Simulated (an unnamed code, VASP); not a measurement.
# GaAl30O48 at 3 levels of theory: results, times and hardware

The system is a supercell of composition GaAl30O48 with a charge of −3 per cell. A run at the HSE06 level (79 atoms, 1×1×1 k mesh) finished in 12 s in the unnamed code, on one NVIDIA H100 GPU and 4 threads of an AMD EPYC 7R13 (Zen 3).

Cell: 79 atoms, edges of 10.361 Å, angles of 55.3°, 8.87 Å³ per atom. Single points with forces, computed with the unnamed code. Settings: no spin polarisation. Each one ran with one NVIDIA H100 GPU and 4 threads of an AMD EPYC 7R13 (Zen 3).

| Method | Basis | k mesh | Gap (eV) | Largest force (eV/Å) | Wall time |
| --- | --- | --- | --- | --- | --- |
| PBE | PAW (an earlier set), 420 eV | 1×1×1 shifted | 5.29 | 0.026 | 1.8 s |
| r²SCAN | PAW (an earlier set), 500 eV | 1×1×1 | 5.86 | 0.274 | 2.0 s |
| HSE06 | PAW (an earlier set), 420 eV | 1×1×1 | 6.94 | 0.365 | 12 s |

No ratio to PBE is drawn for r²SCAN or HSE06, since the runs differ in settings.

The cell is the same as above. Single points with forces and stress, run with VASP 6.6.1. Settings: no spin polarisation.

| Method | Basis | k mesh | Largest force (eV/Å) | Hardware | Notes |
| --- | --- | --- | --- | --- | --- |
| PBE | PAW (Al, Ga_d, O), 520 eV | 1×1×1 shifted | 0.046 | 1 MPI rank, virtual AMD Turin |  |
| r²SCAN | PAW (Al, Ga_d, O), 580 eV | 1×1×1 | 0.291 | 1 MPI rank, Intel Xeon |  |
| HSE06 | PAW (Al, Ga_d, O), 520 eV | 1×1×1 | 0.358 | 1 × NVIDIA H100 + 4 MPI ranks, AMD EPYC 7R13 (Zen 3) | PRECFOCK = Fast |

Each step of the HSE06 (VASP) run was launched with `mpirun -np 4 vasp_gam > vasp.out`.

Each time is the wall time of a single run on a host shared with other jobs, which makes it rough. Other jobs may have used the GPU too. The unnamed code was a development build of December 2026, and later builds may differ in speed. Gaps lie between the cell's highest filled and lowest empty level on the k mesh. The 1×1×1 mesh is coarse, and a denser one would cost more. The results hold for the settings shown, and need not be converged.
